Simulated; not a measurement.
# The cost of calculations on CH2NOSb

CH2NOSb (SMILES O=[C]1[NH][SbH]1) has 6 atoms, and is taken here as neutral and with spin multiplicity 1. A run at the CCSD(T)/def2-TZVPP level (171 basis functions) needed 83 s, on 2 threads of an Arm Neoverse V1.

Neighbour distances include: Sb–N 2.11 Å, C–Sb 2.27 Å, C–O 1.18 Å, C–N 1.30 Å. Single points, run with an electronic-structure code. Settings: core potential. Each run used 2 threads of an Arm Neoverse V1.

| Method | Basis | Energy (hartree) | Correlation energy (hartree) | HOMO–LUMO gap (eV) | Dipole (D) | Wall time | Notes |
| --- | --- | --- | --- | --- | --- | --- | --- |
| BLYP-D4 | def2-TZVPP (171 functions) | −409.51042 | – | 2.46 | – | 1.9 s |  |
| revPBE-D4 | def2-TZVPP (171 functions) | −409.59664 | – | 2.52 | – | 2.0 s |  |
| B97M-V | def2-TZVPP (171 functions) | −409.54005 | – | 2.75 | – | 8.0 s |  |
| r²SCAN-D4 | def2-TZVPP (171 functions) | −409.58333 | – | 2.83 | 2.71 | 5.0 s | also forces |
| HSE06-D4 | def2-TZVPP (171 functions) | −409.38466 | – | 3.49 | – | 3.0 s |  |
| PBE0-D4 | def2-TZVPP (171 functions) | −409.39421 | – | 4.24 | – | 2.8 s |  |
| r²SCANh-D4 | def2-TZVPP (171 functions) | −409.55620 | – | 3.48 | – | 4.9 s |  |
| B2PLYP | def2-TZVPP (171 functions) | −409.24289 | – | – | – | 5.5 s | 7 frozen orbitals |
| MP2 | def2-QZVPP (313 functions) | −408.85191 | −1.22577 | – | – | 15 s | 7 frozen orbitals |
| RPA@PBE | def2-TZVPP (171 functions) | −408.94225 | −1.38136 | – | – | 6.0 s | 7 frozen orbitals |
| CCSD(T) | def2-TZVPP (171 functions) | −408.59281 | −0.97611 | – | – | 83 s | 7 frozen orbitals |

On like hardware and at like settings, B2PLYP/def2-TZVPP took about 2.8 times as long as BLYP-D4/def2-TZVPP, RPA@PBE/def2-TZVPP about 3.1 times and CCSD(T)/def2-TZVPP about 43 times. No ratio to BLYP-D4/def2-TZVPP is drawn for r²SCAN-D4/def2-TZVPP or MP2/def2-QZVPP, since the runs differ in settings.

The CCSD(T)/def2-TZVPP run was launched with `dft run in.yaml --threads 2 --pin off --events-out ev --progress --plain --max-ram 4352MiB`.

Times are wall-clock times, each measured once on a host shared with other jobs, which makes it rough. The times of the program are those of a development build of December 2026. Unless noted, its times include a search for a lower state from other starts. Results belong to these settings; their convergence is not shown here.
